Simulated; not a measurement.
# How long does r²SCAN take for CoNi2Al3?

The system is a crystal of composition CoNi2Al3. A run at the r²SCAN level (6 atoms, 12×12×8 k mesh) took 51 s, on 4 threads of an AMD EPYC 9R45 (Zen 5).

Cell: 6 atoms, space group P-3m1, edges of 4.077, 4.077 and 4.992 Å, angles of 90°, 90° and 120°, 11.98 Å³ per atom. Single points with forces, stress and populations, computed with an electronic-structure code. Settings: spin-polarised. Each run used 4 threads of an AMD EPYC 9R45 (Zen 5).
- LDA (plane waves to 420 eV with PAW; 12×12×8 mesh; also bands on a path, DOS, Bader charges and fields on a grid): 41 s; no gap, pressure −10.7 GPa, largest force 0.028 eV/Å, net moment 0.00 μB
- PBE (plane waves to 420 eV with PAW; 6×6×4 mesh): 2.5 s; no gap, pressure 0.2 GPa, largest force 0.021 eV/Å, net moment 0.57 μB
- r²SCAN (plane waves to 500 eV with PAW; 12×12×8 mesh; also bands on a path, DOS, Bader charges and fields on a grid): 51 s; no gap, pressure −3.0 GPa, largest force 0.146 eV/Å, net moment 1.68 μB

No ratio to PBE is drawn for r²SCAN, since the runs differ in settings.

The r²SCAN run was launched with `dft run input.yaml --threads 4 --pin off --max-ram 8192MiB --backend cpu --events-out ev --progress --plain --runs-dir out`.

Times are wall-clock times, each measured once on a shared host, where other jobs can slow it. The program was a development build of December 2026, and later builds may differ in speed. With spin, its times can include a search for a lower state. Some runs may not have reached the lowest state. The results hold for the settings shown, and need not be converged.
